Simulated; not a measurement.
# How long does CCSDT(Q) take for ZnSi?

ZnSi has 2 atoms, and is taken here with a charge of +1 and with spin multiplicity 4, which need not be its ground state. A run at the CCSDT(Q)/def2-SVP level (49 basis functions) finished in 16 s, on 1 thread of an Intel Xeon 6975P-C (Granite Rapids). Every run below took under a minute.

Neighbour distances: Zn–Si 2.39 Å. Single points, computed with an electronic-structure code. Settings: def2-SVP (49 functions); unrestricted. Hardware for each run: 1 thread of an Intel Xeon 6975P-C (Granite Rapids).

| Method | Energy (hartree) | Correlation energy (hartree) | Wall time | Notes |
| --- | --- | --- | --- | --- |
| LDA | −2064.03433 | – | 0.81 s |  |
| PBE | −2067.68963 | – | 1.7 s |  |
| r²SCAN | −2068.07055 | – | 4.0 s |  |
| HF | −2066.05025 | – | 0.90 s |  |
| B3LYP | −2068.17394 | – | 2.1 s |  |
| HSE06 | −2067.73838 | – | 2.4 s |  |
| ωB97M-V | −2067.99082 | – | 6.0 s |  |
| B2PLYP | −2067.65470 | – | 2.8 s | 14 frozen orbitals |
| RPA@PBE | −2066.47663 | −0.44898 | 3.2 s | 14 frozen orbitals |
| CCSD(T) | −2066.37106 | −0.32081 | 2.7 s | 14 frozen orbitals |
| CCSDT(Q) | −2066.37078 | −0.32053 | 16 s | 14 frozen orbitals |

No ratio to PBE is drawn for the higher levels, because of searches for a lower state. CCSDT(Q) lies 0.28 millihartree above CCSD(T).

The CCSDT(Q) run was launched with `dft run in.yaml --threads 1 --pin off --events-out ev --progress --plain --max-ram 2393MiB`.

Each time is the wall time of a single run on a host shared with other jobs, which makes it rough. The times of the program are those of a development build of December 2026. Unless noted, its times include a search for a lower state from other starts. The results hold for the settings shown, and need not be converged.
